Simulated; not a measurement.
# C2H6N: results and run times by method

C2H6N has 9 atoms, and is taken here as neutral and with spin multiplicity 2. A run at the CCSD(T)/def2-TZVPP level (177 basis functions) finished in 57 s, on 4 threads of a virtual AMD Turin. Every run below took under a minute.

Neighbour distances: C–N 1.43 Å, C–C 1.52 Å, N–H 1.03 Å, C–H 1.09 to 1.10 Å. Single points, computed with an electronic-structure code. Settings: unrestricted. Hardware for each run: 4 threads of a virtual AMD Turin.

| Method | Basis | Energy (hartree) | Correlation energy (hartree) | Wall time | Notes |
| --- | --- | --- | --- | --- | --- |
| BLYP-D4 | def2-TZVPP (177 functions) | −134.50323 | – | 1.8 s |  |
| PBE-D4 | def2-TZVPP (177 functions) | −134.37994 | – | 1.9 s |  |
| B97M-V | def2-TZVPP (177 functions) | −134.55000 | – | 5.5 s |  |
| r²SCAN-D4 | def2-TZVPP (177 functions) | −134.47937 | – | 3.2 s |  |
| HF | STO-3G (21 functions) | −132.00244 | – | 0.20 s |  |
| B3LYP-D4 | def2-TZVPP (177 functions) | −134.57386 | – | 2.2 s |  |
| PBE0-D4 | def2-TZVPP (177 functions) | −134.39901 | – | 2.3 s |  |
| ωB97M-V | def2-TZVPP (177 functions) | −134.48324 | – | 6.0 s |  |
| PBE-QIDH | def2-TZVPP (177 functions) | −134.37435 | – | 4.0 s | 3 frozen orbitals |
| MP2 | def2-QZVPP (351 functions) | −134.25456 | −0.56292 | 13 s | 3 frozen orbitals |
| RPA@PBE | def2-TZVPP (177 functions) | −134.56329 | −0.91148 | 3.3 s | 3 frozen orbitals |
| CCSD(T) | def2-TZVPP (177 functions) | −134.27334 | −0.58827 | 57 s | 3 frozen orbitals |

No ratio to PBE-D4/def2-TZVPP is drawn for the higher levels, because of different settings or searches for a lower state.

The CCSD(T)/def2-TZVPP run was launched with `dft run in.yaml --threads 4 --pin off --events-out ev --progress --plain --max-ram 9574MiB`.

Each time is the wall time of a single run on a shared host, where other jobs can slow it. The times of the program are those of a development build of December 2026. Unless noted, its times include a search for a lower state from other starts. The results hold for the settings shown, and need not be converged.
